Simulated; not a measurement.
# How long does CCSD(T) take for C6H6N2Si?

C6H6N2Si (SMILES C#Cc1ncncc1[SiH3]) has 15 atoms, and is taken here as neutral and with spin multiplicity 1. A run at the CCSD(T)/def2-SVP level (160 basis functions) took 1.7 min, on 2 threads of an Arm Neoverse V1.

Neighbour distances include: Si–C 1.88 Å, C–N 1.33 to 1.34 Å, C–C 1.21 to 1.44 Å, Si–H 1.49 Å. Single points, computed with an electronic-structure code. Hardware for each run: 2 threads of an Arm Neoverse V1.

| Method | Basis | Energy (hartree) | Correlation energy (hartree) | Wall time | Notes |
| --- | --- | --- | --- | --- | --- |
| MP2 | def2-TZVPP (374 functions) | −630.01941 | −1.42853 | 27 s | 13 frozen orbitals |
| CCSD(T) | def2-SVP (160 functions) | −629.38535 | −1.27677 | 1.7 min | 13 frozen orbitals |

No ratio is drawn from the two times, since the runs differ in settings.

Another geometry was used too. Neighbour distances include: Si–C 1.88 Å, C–N 1.32 to 1.33 Å, C–C 1.20 to 1.42 Å, Si–H 1.46 Å. Single point, computed with an electronic-structure code. Settings: def2-SVP (160 functions); no search from other starts. r²SCAN-D4 took 5.1 s on 2 threads of an Arm Neoverse V1. Result: energy −630.59201 hartree, HOMO–LUMO gap 3.50 eV.

The CCSD(T)/def2-SVP run was launched with `dft run input.yaml --threads 2 --pin off --max-ram 5220MiB --events-out events.jsonl --progress --plain --runs-dir runs`.

Each time is the wall time of a single run on a shared host, where other jobs can slow it. The times of the program are those of a development build of December 2026. Unless noted, its times include a search for a lower state from other starts. Results belong to these settings; their convergence is not shown here.
